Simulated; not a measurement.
# The cost of calculations on CH2AlO

CH2AlO (SMILES [CH+]1[O][AlH]1) has 5 atoms, and is taken here with a charge of +1 and with spin multiplicity 1. A run at the CCSD(T)/def2-TZVPP level (132 basis functions) took 7.0 s, on 2 threads of an Arm Neoverse V1. Every run below took under ten seconds.

Neighbour distances include: Al–O 1.84 Å, Al–C 1.88 Å, C–O 1.26 Å, Al–H 1.55 Å. Single points, computed with an electronic-structure code. Settings: def2-TZVPP (132 functions). Each one ran with 2 threads of an Arm Neoverse V1.
- PBE-D4: 1.1 s; energy −356.41795 hartree
- r²SCAN-D4: 2.4 s; energy −356.59301 hartree
- B3LYP-D4: 1.4 s; energy −356.70889 hartree
- PBE0-D4: 1.2 s; energy −356.43885 hartree, HOMO–LUMO gap 5.59 eV
- ωB97M-V: 4.5 s; energy −356.63367 hartree
- CCSD(T) (7 frozen orbitals): 7.0 s; energy −356.03452 hartree, correlation energy −0.46708 hartree

On like hardware and at like settings, r²SCAN-D4 took about 2.3 times as long as PBE-D4, ωB97M-V about 4.3 times and CCSD(T) about 6.7 times.

The CCSD(T) run was launched with `dft run in.yaml --threads 2 --pin off --events-out ev --progress --plain --max-ram 4352MiB`.

Each time is the wall time of a single run on a host shared with other jobs, which makes it rough. The times of the program are those of a development build of December 2026. Unless noted, its times include a search for a lower state from other starts. Results belong to these settings; their convergence is not shown here.
